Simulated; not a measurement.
# What HF and r²SCAN cost for GePNH3F

GePNH3F (SMILES F[P]1[NH2+][GeH-]1) has 7 atoms, and is taken here as neutral and with spin multiplicity 1. A run at the r²SCAN-D4/def2-SVP level (93 basis functions) needed 0.84 s, on 2 threads of an Intel Xeon 6975P-C (Granite Rapids). Every run below took under ten seconds.

Neighbour distances include: Ge–P 2.37 Å, Ge–N 2.21 Å, P–F 1.65 Å, P–N 1.80 Å. Single points, computed with an electronic-structure code. Hardware for each run: 2 threads of an Intel Xeon 6975P-C (Granite Rapids).
- r²SCAN-D4 (def2-SVP, 93 functions; no search from other starts): 0.84 s; energy −2574.16876 hartree, HOMO–LUMO gap 3.62 eV
- HF (STO-3G, 40 functions): 0.14 s; energy −2542.14777 hartree

No ratio is drawn from the two times, since the runs differ in settings.

The r²SCAN-D4/def2-SVP run was launched with `dft run input.yaml --threads 2 --pin off --max-ram 4350MiB --events-out events.jsonl --progress --plain --runs-dir runs`.

Each time is the wall time of a single run on a shared host, where other jobs can slow it. The program was a development build of December 2026, and later builds may differ in speed. Unless noted, its times include a search for a lower state from other starts. The results hold for the settings shown, and need not be converged.
